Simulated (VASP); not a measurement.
# How long does r²SCAN take for Ti3H2?

The system is a crystal of composition Ti3H2. A run at the r²SCAN level (5 atoms, 12×12×12 k mesh) took 72 min in VASP, with 1 MPI rank on an Intel Xeon (Emerald Rapids).

Cell: 5 atoms, space group R-3m, edges of 7.464 Å, angles of 22.8°, 10.91 Å³ per atom. Single points with forces and stress, computed with VASP 6.6.1. Settings: a 12×12×12 k mesh; no spin polarisation.

| Method | Basis | Gap (eV) | Pressure (GPa) | Largest force (eV/Å) | Wall time | Hardware |
| --- | --- | --- | --- | --- | --- | --- |
| PBE | PAW (H, Ti_sv), 520 eV | none | −0.2 | 0.009 | 15 min | 1 MPI rank, Intel Xeon 6975P-C (Granite Rapids) |
| r²SCAN | PAW (H, Ti_sv), 550 eV | none | −0.7 | 0.054 | 72 min | 1 MPI rank, Intel Xeon (Emerald Rapids) |

No cost ratio is given, since the runs differ in hardware and settings. The time of r²SCAN includes a first step with PBE, which took 16 min.

Each step of the r²SCAN run was launched with `mpirun -np 1 vasp_std > vasp.out`.

Each time is the wall time of a single run on a host shared with other jobs, which makes it rough. The results hold for the settings shown, and need not be converged.
